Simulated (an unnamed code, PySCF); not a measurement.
# How long does CCSD(T) take for C3H2ClN2?

C3H2ClN2 (SMILES Clc1cc[n-]n1) has 8 atoms, and is taken here with a charge of −1 and with spin multiplicity 1. A run at the CCSD(T)/def2-SVPD level (143 basis functions) needed 20 s in the unnamed code, on 4 threads of an Arm Neoverse V1.

Neighbour distances include: C–Cl 1.73 Å, N–N 1.34 Å, C–N 1.33 Å, C–C 1.39 Å. NMR calculations with field gradients, computed with PySCF 2.14.0 (with in-house routines). Settings: pcSseg-1 (119 functions); density fitting. Each one ran with 1 thread of an Arm Neoverse V1.
- LDA (also a triplet excitation): mean C shielding 56.8 ppm, mean H shielding 24.95 ppm, HOMO–LUMO gap 4.98 eV
- PBE0: mean C shielding 62.9 ppm, mean H shielding 25.37 ppm, HOMO–LUMO gap 7.44 eV

Another geometry was used too. Neighbour distances include: C–Cl 1.78 Å, N–N 1.36 Å, C–N 1.33 to 1.35 Å, C–C 1.40 to 1.41 Å. Single points, computed with the unnamed code. Each one ran with 4 threads of an Arm Neoverse V1.
- MP2 (def2-TZVPPD, 270 functions; 10 frozen orbitals): 5.1 s; energy −684.32212 hartree, correlation energy −1.08856 hartree
- CCSD(T) (def2-SVPD, 143 functions; 10 frozen orbitals): 20 s; energy −683.80623 hartree, correlation energy −0.97069 hartree

No cost ratio is given, since the runs differ in settings.

Neighbour distances include: C–Cl 1.73 Å, N–N 1.34 Å, C–N 1.33 Å, C–C 1.39 Å. Single point, run with the unnamed code. Settings: def2-SVPD (143 functions); no search from other starts. r²SCAN-D4 took 1.9 s on 4 threads of an Arm Neoverse V1. Result: energy −684.79196 hartree.

The CCSD(T)/def2-SVPD run was launched with `dft run input.yaml --threads 4 --pin off --max-ram 7830MiB --events-out events.jsonl --progress --plain --runs-dir runs`.

Each time is the wall time of a single run on a host shared with other jobs, which makes it rough. The times of the unnamed code are those of a development build of December 2026. Unless noted, its times include a search for a lower state from other starts. Results belong to these settings; their convergence is not shown here.
